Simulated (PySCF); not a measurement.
# What OPBE and mPW1PW91 cost for C6H9Cl

C6H9Cl (SMILES CCC=CC=CCl) has 16 atoms, and is taken here as neutral and with spin multiplicity 1. An NMR calculation at the mPW1PW91/pcSseg-1 level (171 basis functions) took 21 s in PySCF, on 1 thread of an Intel Xeon Platinum 8488C (Sapphire Rapids).

Neighbour distances: C–Cl 1.72 Å, C–C 1.33 to 1.53 Å, C–H 1.08 to 1.09 Å. NMR calculation, run with PySCF 2.14.0 (with in-house routines). Settings: pcSseg-1 (171 functions); density fitting; continuum solvent, cyclohexane. mPW1PW91 took 21 s on 1 thread of an Intel Xeon Platinum 8488C (Sapphire Rapids). Result: mean C shielding 89.0 ppm, mean H shielding 28.00 ppm, HOMO–LUMO gap 5.57 eV.

Another geometry was used too. Neighbour distances: C–Cl 1.72 Å, C–C 1.33 to 1.53 Å, C–H 1.08 to 1.10 Å. NMR calculation, run with PySCF 2.14.0 (with in-house routines). Settings: pcSseg-1 (171 functions); density fitting; continuum solvent, water. OPBE took 19 s on 1 thread of an Intel Xeon Platinum 8488C (Sapphire Rapids). Result: mean C shielding 93.6 ppm, mean H shielding 27.64 ppm, HOMO–LUMO gap 3.81 eV.

Times are wall-clock times, each measured once on a shared host, where other jobs can slow it. The results hold for the settings shown, and need not be converged.
